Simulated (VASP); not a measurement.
# The cost of calculations on Rb2GaC6

The system is a crystal of composition Rb2GaC6. A run at the r²SCAN level (9 atoms, 4×4×4 k mesh) needed 4.2 min in VASP, with 1 MPI rank on an Intel Xeon 6975P-C (Granite Rapids). Every run below took under five minutes.

Cell: 9 atoms, space group Fm-3m, edges of 6.122 Å, angles of 60°, 18.03 Å³ per atom. Single points, computed with VASP 6.6.1. Settings: a 4×4×4 k mesh; no spin polarisation. Each run used 1 MPI rank on an Intel Xeon 6975P-C (Granite Rapids).

| Method | Basis | Gap (eV) | Pressure (GPa) | Wall time | Notes |
| --- | --- | --- | --- | --- | --- |
| LDA | PAW (C, Ga_d, Rb_sv), 600 eV | none | −9.2 | 48 s |  |
| r²SCAN | PAW (C, Ga_d, Rb_sv), 660 eV | none | −5.4 | 4.2 min | also fields on a grid |

No cost ratio is given, since the runs differ in settings. The time of r²SCAN includes a first step with PBE, which took 53 s.

Each step of the r²SCAN run was launched with `mpirun -np 1 vasp_std > vasp.out`.

Each time is the wall time of a single run on a shared host, where other jobs can slow it. The results hold for the settings shown, and need not be converged.
